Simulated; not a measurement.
# Timings for CH4InSi: HF and r²SCAN

CH4InSi has 7 atoms, and is taken here as neutral and with spin multiplicity 2. A run at the r²SCAN-D4/def2-SVP level (78 basis functions) needed 4.5 s, on 1 thread of an Intel Xeon Platinum 8259CL (Cascade Lake). Every run below took under ten seconds.

Neighbour distances: In–C 2.43 Å, Si–C 1.78 Å, Si–H 1.47 Å, C–H 1.10 Å. No bond of normal length joins CH3InSi and H, which come within 2.19 Å. Single points, computed with an electronic-structure code. Settings: unrestricted. Each run used 1 thread of an Intel Xeon Platinum 8259CL (Cascade Lake).

| Method | Basis | Energy (hartree) | Wall time | Notes |
| --- | --- | --- | --- | --- |
| r²SCAN-D4 | def2-SVP (78 functions) | −519.88273 | 4.5 s | no search from other starts; core potential |
| HF | STO-3G (45 functions) | −6007.94290 | 8.1 s |  |

No ratio is drawn from the two times, since the runs differ in settings. ⟨S²⟩ of the unrestricted determinant reaches 1.41, against 0.75 for a pure spin state.

The r²SCAN-D4/def2-SVP run was launched with `dft run input.yaml --threads 1 --pin off --max-ram 2610MiB --events-out events.jsonl --progress --plain --runs-dir runs`.

Times are wall-clock times, each measured once on a shared host, where other jobs can slow it. The times of the program are those of a development build of December 2026. Unless noted, its times include a search for a lower state from other starts. Results belong to these settings; their convergence is not shown here.
